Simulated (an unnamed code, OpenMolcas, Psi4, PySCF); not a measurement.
How long does CCSDT(Q) take for AlCl3?

AlCl3 has 4 atoms, and is taken here as neutral and with spin multiplicity 1. A run at the CCSDT(Q)/cc-pV(T+d)Z level (156 basis functions) finished in 4.2 min in the unnamed code, on one NVIDIA H100 GPU and 2 threads of an AMD EPYC 7R13 (Zen 3).

Neighbour distances: Al–Cl 2.07 Å. Single points, run with the unnamed code.

Method     Basis                        Energy (hartree)  Correlation energy (hartree)  HOMO–LUMO gap (eV)  Wall time  Hardware                                            Notes
LDA        cc-pV(T+d)Z (156 functions)  −1617.80960       –                             –                   6.5 s      1 × NVIDIA H100 + 2 threads, AMD EPYC 7R13 (Zen 3)
PBE        cc-pV(T+d)Z (156 functions)  −1622.61408       –                             5.82                9.0 s      1 × NVIDIA H100 + 2 threads, AMD EPYC 7R13 (Zen 3)
B97M-V     cc-pV(T+d)Z (156 functions)  −1622.91068       –                             –                   7.5 s      1 × NVIDIA H100 + 2 threads, AMD EPYC 7R13 (Zen 3)
r²SCAN-D4  def2-TZVPP (168 functions)   −1623.18377       –                             6.66                3.3 s      2 threads, AMD EPYC 7R13 (Zen 3)                    also forces
HF         pcseg-2 (136 functions)      −1620.68968       –                             –                   1.3 s      2 threads, AMD EPYC 7R13 (Zen 3)                    also forces
B3LYP      cc-pV(T+d)Z (156 functions)  −1623.38243       –                             –                   7.0 s      1 × NVIDIA H100 + 2 threads, AMD EPYC 7R13 (Zen 3)
BHLYP      cc-pV(T+d)Z (156 functions)  −1623.33023       –                             –                   2.8 s      1 × NVIDIA H100 + 2 threads, AMD EPYC 7R13 (Zen 3)
HSE06      cc-pV(T+d)Z (156 functions)  −1622.72512       –                             –                   11 s       1 × NVIDIA H100 + 2 threads, AMD EPYC 7R13 (Zen 3)
PBE-QIDH   cc-pV(T+d)Z (156 functions)  −1622.42432       –                             –                   2.9 s      1 × NVIDIA H100 + 2 threads, AMD EPYC 7R13 (Zen 3)  20 frozen orbitals
RPA@PBE    cc-pV(T+d)Z (156 functions)  −1621.71479       −1.02808                      –                   6.0 s      1 × NVIDIA H100 + 2 threads, AMD EPYC 7R13 (Zen 3)  20 frozen orbitals
CCSD(T)    cc-pV(T+d)Z (156 functions)  −1621.42713       −0.70345                      –                   2.4 s      1 × NVIDIA H100 + 2 threads, AMD EPYC 7R13 (Zen 3)  20 frozen orbitals
CCSD(T)    def2-QZVPP (280 functions)   −1621.51059       −0.77203                      –                   2.6 s      1 × NVIDIA H100 + 2 threads, AMD EPYC 7R13 (Zen 3)  20 frozen orbitals
BCCD(T)    cc-pV(T+d)Z (156 functions)  −1621.42724       −0.70355                      –                   8.5 s      1 × NVIDIA H100 + 2 threads, AMD EPYC 7R13 (Zen 3)  20 frozen orbitals
CCSDT(Q)   cc-pV(T+d)Z (156 functions)  −1621.42987       −0.70618                      –                   4.2 min    1 × NVIDIA H100 + 2 threads, AMD EPYC 7R13 (Zen 3)  20 frozen orbitals
CCSDTQ     STO-3G (36 functions)        −1603.06886       −0.04229                      –                   23 s       1 thread, AMD EPYC 7R13 (Zen 3)                     20 frozen orbitals
full CI    STO-3G (36 functions)        −1603.06885       –                             –                   3.7 s      1 thread, AMD EPYC 7R13 (Zen 3)                     20 frozen orbitals

With matching settings and hardware, full CI/STO-3G took about 0.16 times as long as CCSDTQ/STO-3G. A ratio under one can come from fewer iterations or a quieter host. CCSDT(Q)/cc-pV(T+d)Z lies 2.74 millihartree below CCSD(T)/cc-pV(T+d)Z. A busy host probably lengthened several of these runs.

Neighbour distances: Al–Cl 2.07 Å. Single points, computed with Psi4 1.11. Settings: 6-311+G** (120 functions).

Method  Energy (hartree)  Correlation energy (hartree)  HOMO–LUMO gap (eV)  Hardware                                             Notes
PBE     −1622.57484       –                             5.61                1 thread, Intel Xeon Platinum 8259CL (Cascade Lake)
r²SCAN  −1623.15987       –                             6.39                1 thread, AMD EPYC 7R43 (Zen 3)                      also forces
HF      −1620.67191       –                             13.44               1 thread, AMD EPYC 7B13 (Zen 3)
HSE06   −1622.77931       –                             7.03                1 thread, Intel Xeon Platinum 8259CL (Cascade Lake)  also forces
B2PLYP  −1622.72179       –                             –                   1 thread, AMD EPYC 7R43 (Zen 3)                      20 frozen orbitals; density fitting for correlation
MP2     −1621.13014       −0.45823                      –                   1 thread, AMD EPYC 7B13 (Zen 3)                      20 frozen orbitals
MP3     −1621.16511       −0.49320                      –                   1 thread, Intel Xeon Platinum 8259CL (Cascade Lake)  20 frozen orbitals
CCSD    −1621.16692       −0.49501                      –                   1 thread, AMD EPYC 7B13 (Zen 3)                      20 frozen orbitals

MP2 gives 93 % of the correlation energy of CCSD.

Another geometry was used too. Neighbour distances: Al–Cl 2.08 Å. Single points, run with PySCF 2.14.0 (with in-house routines). Settings: def2-TZVP (148 functions); density fitting. Each run used 1 thread of an Arm Neoverse V1.

Method         Energy (hartree)  HOMO–LUMO gap (eV)  Dipole (D)
PBE-D3(BJ)     −1622.59669       5.77                0.03
r²SCAN-D3(BJ)  −1623.18383       6.59                0.03
HF             −1620.69295       14.46               0.04
HSE06          −1622.79706       7.25                0.03

Neighbour distances: Al–Cl 2.07 Å. Single points, computed with OpenMolcas 26.06. Settings: 6-311+G** (120 functions). Each run used 1 thread of an Intel Xeon 6975P-C (Granite Rapids).

Method   Energy (hartree)  Correlation energy (hartree)  HOMO–LUMO gap (eV)  Notes
PBE      −1622.57483       –                             5.61                also forces
r²SCAN   −1623.16009       –                             6.39                also forces
HF       −1620.67191       –                             13.44               also forces
B3LYP    −1623.34215       –                             7.27                also forces
B2PLYP   −1622.72179       –                             –                   20 frozen orbitals
MP2      −1621.13014       −0.45823                      –                   20 frozen orbitals
CCSD(T)  −1621.17986       −0.50794                      –                   20 frozen orbitals; Cholesky decomposition

The CCSDT(Q)/cc-pV(T+d)Z run was launched with:
    dft run in.yaml --threads 2 --pin off --events-out ev --progress --plain --max-ram 49920MiB --backend cuda --devices 0, --max-vram 37GiB

Each time is the wall time of a single run on a shared host, where other jobs can slow it. Other jobs may have used the GPU too. The times of the unnamed code are those of a development build of December 2026. Unless noted, its times include a search for a lower state from other starts. The results hold for the settings shown, and need not be converged.
